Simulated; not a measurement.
# The cost of calculations on InH5SO2

InH5SO2 has 9 atoms, and is taken here as neutral and with spin multiplicity 1. A run at the CCSD(T)/def2-TZVPP level (224 basis functions) finished in 2.6 min, on 4 threads of an Arm Neoverse V2.

Neighbour distances include: In–S 2.83 Å, In–O 1.99 to 2.02 Å, In–H 1.70 Å, S–H 1.34 to 1.36 Å. The geometry need not be a minimum. Single points, computed with an electronic-structure code. Settings: core potential. Each run used 4 threads of an Arm Neoverse V2.

| Method | Basis | Energy (hartree) | Correlation energy (hartree) | HOMO–LUMO gap (eV) | Wall time | Notes |
| --- | --- | --- | --- | --- | --- | --- |
| LDA | def2-TZVPP (224 functions) | −739.10302 | – | – | 1.2 s |  |
| PBE-D4 | def2-TZVPP (224 functions) | −741.57189 | – | – | 1.9 s |  |
| B97M-V | def2-TZVPP (224 functions) | −741.75375 | – | – | 9.5 s |  |
| r²SCAN-D4 | def2-TZVPP (224 functions) | −741.87151 | – | – | 4.4 s |  |
| B3LYP-D4 | def2-TZVPP (224 functions) | −741.99887 | – | – | 2.6 s |  |
| PBE0-D4 | def2-TZVPP (224 functions) | −741.59910 | – | 7.33 | 3.0 s |  |
| ωB97M-V | def2-TZVPP (224 functions) | −741.76947 | – | – | 8.0 s |  |
| PBE-QIDH | def2-TZVPP (224 functions) | −741.28722 | – | – | 5.5 s | 11 frozen orbitals |
| MP2 | def2-QZVPP (416 functions) | −740.73846 | −1.23301 | – | 17 s | 11 frozen orbitals |
| RPA@PBE | def2-TZVPP (224 functions) | −740.93348 | −1.51806 | – | 6.0 s | 11 frozen orbitals |
| CCSD(T) | def2-TZVPP (224 functions) | −740.52655 | −1.04204 | – | 2.6 min | 11 frozen orbitals |

On like hardware and at like settings, PBE-QIDH/def2-TZVPP took about 2.8 times as long as PBE-D4/def2-TZVPP, RPA@PBE/def2-TZVPP about 3.1 times and CCSD(T)/def2-TZVPP about 78 times. No ratio to PBE-D4/def2-TZVPP is drawn for MP2/def2-QZVPP, since the runs differ in settings.

The CCSD(T)/def2-TZVPP run was launched with `dft run in.yaml --threads 4 --pin off --events-out ev --progress --plain --max-ram 9574MiB`.

Each time is the wall time of a single run on a shared host, where other jobs can slow it. The times of the program are those of a development build of December 2026. Unless noted, its times include a search for a lower state from other starts. The results hold for the settings shown, and need not be converged.
